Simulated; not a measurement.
The cost of calculations on C3H9AuF3P

C3H9AuF3P has 17 atoms, and is taken here with a charge of +1 and with spin multiplicity 2. A run at the PBE0-D4/def2-TZVP level (317 basis functions) took 51 s, on 4 threads of an Arm Neoverse N1.

Neighbour distances: Au–P 2.33 Å, Au–C 2.07 to 2.16 Å, P–F 1.60 Å, C–H 1.10 to 1.11 Å. Single points, run with an electronic-structure code. Settings: def2-TZVP (317 functions); unrestricted; no search from other starts; core potential. Each one ran with 4 threads of an Arm Neoverse N1.

Method     Energy (hartree)  Wall time  Notes
PBE-D4     −895.77121        17 s       started from an earlier run
r²SCAN-D4  −896.17178        36 s       started from an earlier run
PBE0-D4    −895.75364        51 s

No ratio to PBE-D4 is drawn for r²SCAN-D4 or PBE0-D4, because of different settings or a start from an earlier run.

The PBE0-D4 run was launched with:
    dft run in.yaml --threads 4 --pin off --events-out ev --progress --plain --max-ram 4787MiB

Times are wall-clock times, each measured once on a host shared with other jobs, which makes it rough. The times of the program are those of a development build of December 2026. Results belong to these settings; their convergence is not shown here.
